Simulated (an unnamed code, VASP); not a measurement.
# What HSE06 cost for Zn8Ge8As3P13

The system is a periodic cell of composition Zn8Ge8As3P13. A run at the HSE06 level (64 atoms, 1×1×1 k mesh) finished in 22 s in the unnamed code, on one NVIDIA GB200 GPU and 8 threads of an Arm Neoverse V2.

Cell: 64 atoms, space group P1, edges of 10.942, 10.922 and 10.796 Å, angles of 90°, 20.16 Å³ per atom. Single point with forces, populations and analysis of states, run with the unnamed code. Settings: plane waves to 420 eV with PAW; a 1×1×1 k mesh; no spin polarisation. HSE06 took 22 s on one NVIDIA GB200 GPU and 8 threads of an Arm Neoverse V2. Result: gap 1.86 eV, largest force 0.542 eV/Å.

The forces show that the atoms are well away from equilibrium.

The cell is the same as above. Single point with forces and stress, computed with VASP 6.6.1. Settings: plane waves to 550 eV with PAW (As, Ge_d, P, Zn); a 1×1×1 shifted k mesh; no spin polarisation; symmetry off. Result: gap 1.41 eV, pressure 0.1 GPa, largest force 0.037 eV/Å.

The HSE06 run was launched with `dft run in.yaml --threads 8 --pin off --max-ram 118750MiB --runs-dir r --events-out ev --progress --plain --backend cuda --devices 0, --max-vram 170GiB`.

Each time is the wall time of a single run on a host shared with other jobs, which makes it rough. Other jobs may have used the GPU too. The unnamed code was a development build of December 2026, and later builds may differ in speed. Gaps are read on the k mesh, which can miss the band edges. The results hold for the settings shown, and need not be converged.
